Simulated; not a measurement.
# C4H10OS at 2 levels of theory: results, times and hardware

C4H10OS (SMILES CCSCOC) has 16 atoms, and is taken here as neutral and with spin multiplicity 1. A run at the r²SCAN-D4/def2-SVP level (138 basis functions) took 0.52 s, on 4 threads of an AMD EPYC 9R45 (Zen 5). Every run below took under ten seconds.

Neighbour distances: C–S 1.83 to 1.84 Å, C–O 1.38 to 1.41 Å, C–C 1.52 Å, C–H 1.09 to 1.10 Å. Single points, computed with an electronic-structure code. Hardware for each run: 4 threads of an AMD EPYC 9R45 (Zen 5).

| Method | Basis | Energy (hartree) | Wall time | Notes |
| --- | --- | --- | --- | --- |
| r²SCAN-D4 | def2-SVP (138 functions) | −631.37836 | 0.52 s | no search from other starts |
| HF | STO-3G (44 functions) | −622.46856 | 0.10 s |  |

No ratio is drawn from the two times, since the runs differ in settings.

The r²SCAN-D4/def2-SVP run was launched with `dft run input.yaml --threads 4 --pin off --max-ram 7830MiB --events-out events.jsonl --progress --plain --runs-dir runs`.

Times are wall-clock times, each measured once on a shared host, where other jobs can slow it. The times of the program are those of a development build of December 2026. Unless noted, its times include a search for a lower state from other starts. Results belong to these settings; their convergence is not shown here.
